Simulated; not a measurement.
# Timings for C2FLiMg: HF and r²SCAN

C2FLiMg has 5 atoms, and is taken here as neutral and with spin multiplicity 1. A run at the r²SCAN-D4/def2-SVP level (69 basis functions) needed 5.8 s, on 1 thread of an AMD EPYC (Zen 3). Every run below took under ten seconds.

Neighbour distances include: Mg–F 1.84 Å, Mg–C 2.01 Å, Li–Mg 2.75 Å, C–C 1.21 Å. Single points, computed with an electronic-structure code. Each one ran with 1 thread of an AMD EPYC (Zen 3).
- r²SCAN-D4 (def2-SVP, 69 functions; no search from other starts): 5.8 s; energy −383.30643 hartree
- HF (STO-3G, 29 functions): 0.69 s; energy −377.26133 hartree

No cost ratio is given, since the runs differ in settings.

The r²SCAN-D4/def2-SVP run was launched with `dft run input.yaml --threads 1 --pin off --max-ram 2610MiB --events-out events.jsonl --progress --plain --runs-dir runs`.

Each time is the wall time of a single run on a host shared with other jobs, which makes it rough. The program was a development build of December 2026, and later builds may differ in speed. Unless noted, its times include a search for a lower state from other starts. Results belong to these settings; their convergence is not shown here.
